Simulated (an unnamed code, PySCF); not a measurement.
# AsH2 at 15 levels of theory: results, times and hardware

AsH2 has 3 atoms, and is taken here with a charge of −1 and with spin multiplicity 1. A run at the CCSDTQ/aug-cc-pVDZ level (54 basis functions) needed 9.5 s in the unnamed code, on one NVIDIA H100 GPU and 2 threads of an AMD EPYC 7R13 (Zen 3).

Neighbour distances: As–H 1.54 Å. Single points, run with the unnamed code.

| Method | Basis | Energy (hartree) | Correlation energy (hartree) | HOMO–LUMO gap (eV) | Wall time | Hardware | Notes |
| --- | --- | --- | --- | --- | --- | --- | --- |
| BLYP | aug-cc-pVDZ (54 functions) | −2237.09520 | – | – | 0.58 s | 1 thread, AMD EPYC 7R13 (Zen 3) |  |
| PBE | aug-cc-pVDZ (54 functions) | −2236.71088 | – | 1.61 | 0.49 s | 1 thread, AMD EPYC 7R13 (Zen 3) |  |
| r²SCAN | aug-cc-pVDZ (54 functions) | −2237.03877 | – | – | 1.1 s | 1 thread, AMD EPYC 7R13 (Zen 3) | also forces |
| HF | aug-cc-pVDZ (54 functions) | −2235.31998 | – | – | 0.73 s | 1 thread, AMD EPYC 7R13 (Zen 3) | unrestricted |
| B3LYP | aug-cc-pVDZ (54 functions) | −2237.10163 | – | – | 0.85 s | 1 thread, AMD EPYC 7R13 (Zen 3) |  |
| PBE0 | aug-cc-pVDZ (54 functions) | −2236.77727 | – | 2.82 | 0.97 s | 1 thread, AMD EPYC 7R13 (Zen 3) | also forces |
| ωB97M-V | aug-cc-pVDZ (54 functions) | −2236.91742 | – | 5.24 | 2.9 s | 1 thread, AMD EPYC 7R13 (Zen 3) | also forces |
| B2PLYP | aug-cc-pVDZ (54 functions) | −2236.62709 | – | – | 1.1 s | 1 thread, AMD EPYC 7R13 (Zen 3) | 14 frozen orbitals |
| RPA@PBE | aug-cc-pVDZ (54 functions) | −2235.55756 | −0.25432 | – | 0.94 s | 1 thread, AMD EPYC 7R13 (Zen 3) | 14 frozen orbitals |
| CCSD(T) | aug-cc-pVDZ (54 functions) | −2235.48450 | −0.16452 | – | 1.4 s | 1 thread, AMD EPYC 7R13 (Zen 3) | 14 frozen orbitals; also forces |
| CCSD(T) | aug-cc-pVTZ (105 functions) | −2235.58782 | −0.19566 | – | 8.5 s | 1 thread, AMD EPYC 7R13 (Zen 3) | 14 frozen orbitals; also forces |
| BCCD(T) | aug-cc-pVDZ (54 functions) | −2235.48451 | −0.16453 | – | 0.91 s | 1 thread, AMD EPYC 7R13 (Zen 3) | 14 frozen orbitals |
| CCSDT(Q) | aug-cc-pVDZ (54 functions) | −2235.48554 | −0.16556 | – | 5.5 s | 1 thread, AMD EPYC 7R13 (Zen 3) | 14 frozen orbitals |
| CCSDTQ | aug-cc-pVDZ (54 functions) | −2235.48556 | −0.16558 | – | 9.5 s | 1 × NVIDIA H100 + 2 threads, AMD EPYC 7R13 (Zen 3) | 14 frozen orbitals |

At the same numerical settings on the same kind of machine, ωB97M-V/aug-cc-pVDZ took about 2.5 times as long as r²SCAN/aug-cc-pVDZ, and CCSD(T)/aug-cc-pVDZ about 1.3 times. No ratio to r²SCAN/aug-cc-pVDZ is drawn for the other higher levels, because of different hardware or settings or a very short run. The highest filled level lies above zero in at least one run, where the extra charge is then held only by the finite basis. CCSDTQ/aug-cc-pVDZ lies 1.06 millihartree below CCSD(T)/aug-cc-pVDZ.

Neighbour distances: As–H 1.54 Å. Single points, computed with PySCF 2.14.0. Settings: def2-TZVPPD (88 functions); density fitting. Each run used 4 threads of an Arm Neoverse V1.

| Method | Energy (hartree) | Correlation energy (hartree) | Notes |
| --- | --- | --- | --- |
| PBE-QIDH | −2236.47482 | – | 9 frozen orbitals |
| MP2 | −2235.63192 | −0.29097 | 9 frozen orbitals |
| CCSD(T) | −2235.65665 | −0.31570 | 9 frozen orbitals |

No ratio to PBE-QIDH is drawn for MP2 or CCSD(T), because of a very short run. MP2 gives 92 % of the correlation energy of CCSD(T).

The CCSDTQ/aug-cc-pVDZ run was launched with `dft run in.yaml --threads 2 --pin off --events-out ev --progress --plain --max-ram 24576MiB --backend cuda --devices 0, --max-vram 18GiB`.

Times are wall-clock times, each measured once on a shared host, where other jobs can slow it. Other jobs may have used the GPU too. The unnamed code was a development build of December 2026, and later builds may differ in speed. Unless noted, its times include a search for a lower state from other starts. The results hold for the settings shown, and need not be converged.
